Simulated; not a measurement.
# What B3LYP5 and HSE06 cost for CH5Cl2NSi

CH5Cl2NSi (SMILES C[Si](N)(Cl)Cl) has 10 atoms, and is taken here as neutral and with spin multiplicity 3, which need not be its ground state. A run at the HSE06/6-31++G** level (132 basis functions) took 4.9 s, on 4 threads of an Arm Neoverse V1.

Neighbour distances include: Si–Cl 1.97 to 1.98 Å, Si–N 1.63 Å, Si–C 1.77 Å, N–H 0.97 Å. The geometry need not be a minimum. Single point, run with an electronic-structure code. Settings: pcseg-2 (232 functions); unrestricted. B3LYP5 took 10 s on 4 threads of an Arm Neoverse V1. Result: energy −1305.55904 hartree.

Another geometry was used too. Neighbour distances include: Si–Cl 1.98 to 2.07 Å, Si–N 1.95 Å, Si–C 2.02 Å, N–H 0.76 to 1.10 Å. The geometry need not be a minimum. Single point with forces, run with an electronic-structure code. Settings: 6-31++G** (132 functions); restricted open-shell; no search from other starts. HSE06 took 4.9 s on 4 threads of an Arm Neoverse V1. Result: energy −1304.91480 hartree, dipole 2.51 D.

The HSE06/6-31++G** run was launched with `dft run in.yaml --threads 4 --pin off --events-out ev --progress --plain --max-ram 10444MiB`.

Times are wall-clock times, each measured once on a host shared with other jobs, which makes it rough. The program was a development build of December 2026, and later builds may differ in speed. Unless noted, its times include a search for a lower state from other starts. The results hold for the settings shown, and need not be converged.
